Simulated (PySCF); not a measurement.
# C7H12O: results and run times by method

C7H12O (SMILES CCC1=COCCC1) has 20 atoms, and is taken here as neutral and with spin multiplicity 1. A run at the PBE0/def2-SVPD level (259 basis functions) needed 67 s in PySCF, on 1 thread of an AMD EPYC. Every run below took under five minutes.

Neighbour distances: C–O 1.35 to 1.41 Å, C–C 1.34 to 1.52 Å, C–H 1.09 to 1.11 Å. NMR calculation, run with PySCF 2.14.0 (with in-house routines). Settings: pcSseg-1 (196 functions); density fitting; continuum solvent, chloroform. ωB97X-D took 89 s on 1 thread of an AMD EPYC. Result: mean C shielding 124.8 ppm, mean H shielding 29.08 ppm, HOMO–LUMO gap 10.62 eV.

The geometry is the same as above. Single point, run with PySCF 2.14.0 (with in-house routines). Settings: def2-SVPD (259 functions); density fitting; continuum solvent, chloroform. PBE0 took 67 s on 1 thread of an AMD EPYC. Result: energy −348.53588 hartree, HOMO–LUMO gap 6.73 eV, dipole 1.84 D.

Times are wall-clock times, each measured once on a shared host, where other jobs can slow it. The results hold for the settings shown, and need not be converged.
